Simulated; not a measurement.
# Sr8Ti7MnO24 at 2 levels of theory: results, times and hardware

The system is a supercell of composition Sr8Ti7MnO24. A run at the r²SCAN level (40 atoms, 1×1×1 shifted k mesh) finished in 4.6 s, on one NVIDIA GB200 GPU and 8 threads of an Arm Neoverse V2. Every run below took under ten seconds.

Cell: 40 atoms, edges of 7.783 Å, angles of 90°, 11.79 Å³ per atom. Single point with forces, populations and analysis of states, computed with an electronic-structure code. Settings: plane waves to 500 eV with PAW; a 1×1×1 shifted k mesh; spin-polarised; symmetry off. r²SCAN took 4.6 s on one NVIDIA GB200 GPU and 8 threads of an Arm Neoverse V2. Result: gap 2.74 eV, largest force 0.049 eV/Å, net moment 3.00 μB.

Starting cell: 40 atoms, edges of 7.783 Å, angles of 90°, 11.79 Å³ per atom. Its atoms' positions may differ from those above. Relaxation of the atoms, computed with an electronic-structure code. Further output: populations. Settings: plane waves to 420 eV with PAW; a 1×1×1 shifted k mesh; spin-polarised; symmetry off. PBEsol took 6.4 s on one NVIDIA GB200 GPU and 8 threads of an Arm Neoverse V2. Result: gap 2.04 eV, net moment 3.00 μB.

The r²SCAN run was launched with `dft run in.yaml --threads 8 --pin off --max-ram 118750MiB --runs-dir r --events-out ev --progress --plain --backend cuda --devices 0, --max-vram 170GiB`.

Each time is the wall time of a single run on a host shared with other jobs, which makes it rough. Other jobs may have used the GPU too. The program was a development build of December 2026, and later builds may differ in speed. With spin, its times can include a search for a lower state. Gaps lie between the cell's highest filled and lowest empty level on the k mesh. The 1×1×1 mesh is coarse, and a denser one would cost more. The results hold for the settings shown, and need not be converged.
